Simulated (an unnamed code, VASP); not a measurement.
# The cost of calculations on TiSe

The system is a crystal of composition TiSe. A relaxation of cell and atoms at the HSE06 level (2 atoms, 4×4×4 k mesh) needed 25 s in the unnamed code, on one NVIDIA H100 GPU and 2 threads of an AMD EPYC 7R13 (Zen 3).

Starting cell: 2 atoms, space group Pm-3m, edges of 3.204 Å, angles of 90°, 16.44 Å³ per atom. Relaxations of cell and atoms, run with the unnamed code. Settings: no spin polarisation.

| Method | Basis | k mesh | Relaxed volume (Å³/atom) | Gap (eV) | Wall time | Hardware | Notes |
| --- | --- | --- | --- | --- | --- | --- | --- |
| PBE | PAW, 420 eV | 8×8×8 | 16.43 | none | 2.8 s | 2 threads, Arm Neoverse V1 |  |
| r²SCAN-D4 | PAW, 500 eV | 8×8×8 | 16.19 | none | 8.6 s | 2 threads, Intel Xeon at 2.7 GHz |  |
| HF | PAW, 420 eV | 4×4×4 | 17.60 | none | 60 s | 2 threads, Arm Neoverse V1 | also fields on a grid |
| HSE06 | PAW, 420 eV | 4×4×4 | 16.17 | none | 25 s | 1 × NVIDIA H100 + 2 threads, AMD EPYC 7R13 (Zen 3) |  |
| PBE0 | PAW, 420 eV | 4×4×4 | 16.15 | none | 32 s | 1 × NVIDIA H100 + 2 threads, AMD EPYC 7R13 (Zen 3) | also fields on a grid |
| PBEsol0 | PAW, 420 eV | 4×4×4 | 15.69 | none | 43 s | 1 × NVIDIA H100 + 2 threads, AMD EPYC 7R13 (Zen 3) |  |

No ratio to PBE is drawn for the higher levels, since the runs differ in hardware and settings.

The starting cell is the same as at the start above. Relaxations of cell and atoms, computed with VASP 6.6.1. Settings: no spin polarisation.

| Method | Basis | k mesh | Relaxed volume (Å³/atom) | Gap (eV) | Hardware |
| --- | --- | --- | --- | --- | --- |
| PBE-D4 | PAW (Se, Ti_sv), 500 eV | 8×8×8 | 15.96 | none | 1 MPI rank, Intel Xeon Platinum 8481C (Sapphire Rapids) |
| r²SCAN-D4 | PAW (Se, Ti_sv), 550 eV | 8×8×8 | 16.24 | none | 1 MPI rank, AMD EPYC (Zen 5) |
| PBE0 | PAW (Se, Ti_sv), 500 eV | 4×4×4 | 16.11 | none | 1 MPI rank, Intel Xeon |

Each step of the PBE0 (VASP) run was launched with `mpirun -np 1 vasp_std > vasp.out`.

Each time is the wall time of a single run on a host shared with other jobs, which makes it rough. Other jobs may have used the GPU too. The times of the unnamed code are those of a development build of December 2026. The 4×4×4 mesh is coarse, and a denser one would cost more. Results belong to these settings; their convergence is not shown here.
